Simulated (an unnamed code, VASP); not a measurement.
# What HSE06 cost for Ba3Ti2Si9O9

The system is an interface cell of composition Ba3Ti2Si9O9. A run at the HSE06 level (23 atoms, 6×6×1 k mesh) needed 19 s in the unnamed code, on one NVIDIA H100 GPU and 4 threads of an AMD EPYC 7R13 (Zen 3).

Cell: 23 atoms, edges of 3.868, 3.868 and 27.818 Å, angles of 90°. Single points, computed with the unnamed code. Settings: no spin polarisation. Each run used one NVIDIA H100 GPU and 4 threads of an AMD EPYC 7R13 (Zen 3).

| Method | Basis | k mesh | Gap (eV) | Largest force (eV/Å) | Wall time | Notes |
| --- | --- | --- | --- | --- | --- | --- |
| r²SCAN | PAW (an earlier set), 500 eV | 8×8×1 | none | 0.240 | 3.3 s | also forces |
| HSE06 | PAW (an earlier set), 420 eV | 6×6×1 | none | – | 19 s |  |

No ratio is drawn from the two times, since the runs differ in settings.

Another structure of this composition: 23 atoms, edges of 3.868, 3.868 and 22.882 Å, angles of 90°. Single points with forces and stress, computed with VASP 6.6.1. Settings: an 8×8×2 k mesh; no spin polarisation. Each one ran with 1 MPI rank on an Intel Xeon.

| Method | Basis | Gap (eV) | Largest force (eV/Å) | Notes |
| --- | --- | --- | --- | --- |
| PBE | PAW (Ba_sv, O, Si, Ti_sv), 520 eV | none | 0.131 | also fields on a grid |
| r²SCAN | PAW (Ba_sv, O, Si, Ti_sv), 580 eV | none | 0.134 |  |

r²SCAN includes a first step with PBE.

Each step of the r²SCAN (VASP) run was launched with `mpirun -np 1 vasp_std > vasp.out`.

Times are wall-clock times, each measured once on a shared host, where other jobs can slow it. Other jobs may have used the GPU too. The unnamed code was a development build of December 2026, and later builds may differ in speed. The results hold for the settings shown, and need not be converged.
